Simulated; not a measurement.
Timings for BaBrCl: PBE and r²SCAN

The system is a crystal of composition BaBrCl. A relaxation of cell and atoms at the r²SCAN+rVV10 level (12 atoms, 4×6×4 k mesh) finished in 2.1 min, on one NVIDIA H100 GPU and 2 threads of an AMD EPYC 7R13 (Zen 3). Every run below took under five minutes.

Starting cell: 12 atoms, space group Pnma, edges of 8.063, 4.758 and 9.387 Å, angles of 90°, 30.01 Å³ per atom. Relaxation of cell and atoms, run with an electronic-structure code. Further output: fields on a grid. Settings: plane waves to 500 eV with PAW; a 4×6×4 k mesh; no spin polarisation. r²SCAN+rVV10 took 2.1 min on one NVIDIA H100 GPU and 2 threads of an AMD EPYC 7R13 (Zen 3). Result: relaxed volume 30.82 Å³/atom, gap 4.89 eV.

Starting cell: 12 atoms, space group Pnma, edges of 8.258, 4.853 and 9.578 Å, angles of 90°, 31.99 Å³ per atom. Relaxation of cell and atoms, run with an electronic-structure code. Settings: plane waves to 420 eV with PAW; a 4×6×4 k mesh; no spin polarisation. PBE took 3.0 min on 1 thread of an Arm Neoverse V2. Result: relaxed volume 32.14 Å³/atom, gap 4.49 eV.

Times are wall-clock times, each measured once on a host shared with other jobs, which makes it rough. Other jobs may have used the GPU too. The times of the program are those of a development build of December 2026. Gaps are read on the k mesh, which can miss the band edges. The results hold for the settings shown, and need not be converged.
